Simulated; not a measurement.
The cost of calculations on B2PH3BrF

B2PH3BrF (SMILES FB(Br)BP) has 8 atoms, and is taken here as neutral and with spin multiplicity 1. A run at the CCSD(T)/def2-TZVPP level (225 basis functions) took 1.8 min, on 4 threads of an Arm Neoverse V2. Every run below took under five minutes.

Neighbour distances include: B–Br 1.93 Å, B–P 1.85 Å, B–F 1.31 Å, B–B 1.67 Å. Single points, computed with an electronic-structure code. Hardware for each run: 4 threads of an Arm Neoverse V2.

Method     Basis                       Energy (hartree)  Correlation energy (hartree)  HOMO–LUMO gap (eV)  Dipole (D)  Wall time  Notes
LDA        def2-TZVPP (225 functions)  −3060.96460       –                             3.55                –           0.95 s
BLYP-D4    def2-TZVPP (225 functions)  −3067.00126       –                             3.65                –           1.6 s
B97M-V     def2-TZVPP (225 functions)  −3066.43924       –                             4.14                –           8.0 s
r²SCAN-D4  def2-TZVPP (225 functions)  −3066.88441       –                             4.09                1.54        4.1 s      also forces
HSE06-D4   def2-TZVPP (225 functions)  −3066.39847       –                             4.78                –           2.7 s
PBE0-D4    def2-TZVPP (225 functions)  −3066.40895       –                             5.56                –           2.5 s
ωB97X-V    def2-TZVPP (225 functions)  −3066.66258       –                             9.92                –           6.5 s
PBE-QIDH   def2-TZVPP (225 functions)  −3065.98560       –                             –                   –           4.4 s      17 frozen orbitals
MP2        def2-QZVPP (420 functions)  −3065.15593       −1.23302                      –                   –           15 s       17 frozen orbitals
RPA@PBE    def2-TZVPP (225 functions)  −3065.19348       −1.40372                      –                   –           3.6 s      17 frozen orbitals
CCSD(T)    def2-TZVPP (225 functions)  −3064.79902       −0.94165                      –                   –           1.8 min    17 frozen orbitals

At the same numerical settings on the same kind of machine, PBE-QIDH/def2-TZVPP took about 2.6 times as long as BLYP-D4/def2-TZVPP, RPA@PBE/def2-TZVPP about 2.2 times and CCSD(T)/def2-TZVPP about 67 times. No ratio to BLYP-D4/def2-TZVPP is drawn for r²SCAN-D4/def2-TZVPP or MP2/def2-QZVPP, since the runs differ in settings.

The CCSD(T)/def2-TZVPP run was launched with:
    dft run in.yaml --threads 4 --pin off --events-out ev --progress --plain --max-ram 10444MiB

Times are wall-clock times, each measured once on a shared host, where other jobs can slow it. The program was a development build of December 2026, and later builds may differ in speed. Unless noted, its times include a search for a lower state from other starts. Results belong to these settings; their convergence is not shown here.
